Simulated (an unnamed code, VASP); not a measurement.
# Mo19Ru: results and run times by method

The system is a slab of composition Mo19Ru. A relaxation of the atoms at the r²SCAN+rVV10 level (20 atoms, 5×5×1 k mesh) took 3.5 min in the unnamed code, on 6 threads of an AMD EPYC 7R43 (Zen 3).

Starting cell: 20 atoms, edges of 5.445, 5.445 and 20.891 Å, angles of 90°, 90° and 109.5°. Relaxation of the atoms, run with the unnamed code. Settings: plane waves to 500 eV with PAW (an earlier set); a 5×5×1 k mesh; no spin polarisation. r²SCAN+rVV10 took 3.5 min on 6 threads of an AMD EPYC 7R43 (Zen 3). Result: no gap.

Another structure of this composition: 20 atoms, edges of 5.474, 5.474 and 20.939 Å, angles of 90°, 90° and 109.5°. Single point with forces and stress, run with VASP 6.6.1. Settings: plane waves to 400 eV with PAW (Mo_sv, Ru_pv); an 8×8×1 k mesh; no spin polarisation; PBE. Result: no gap, largest force 0.031 eV/Å.

The r²SCAN+rVV10 run was launched with `dft run input.yaml --threads 6 --pin off --max-ram 18432MiB --backend cpu --events-out ev --progress --plain --runs-dir out`.

Each time is the wall time of a single run on a host shared with other jobs, which makes it rough. The times of the unnamed code are those of a development build of December 2026. The results hold for the settings shown, and need not be converged.
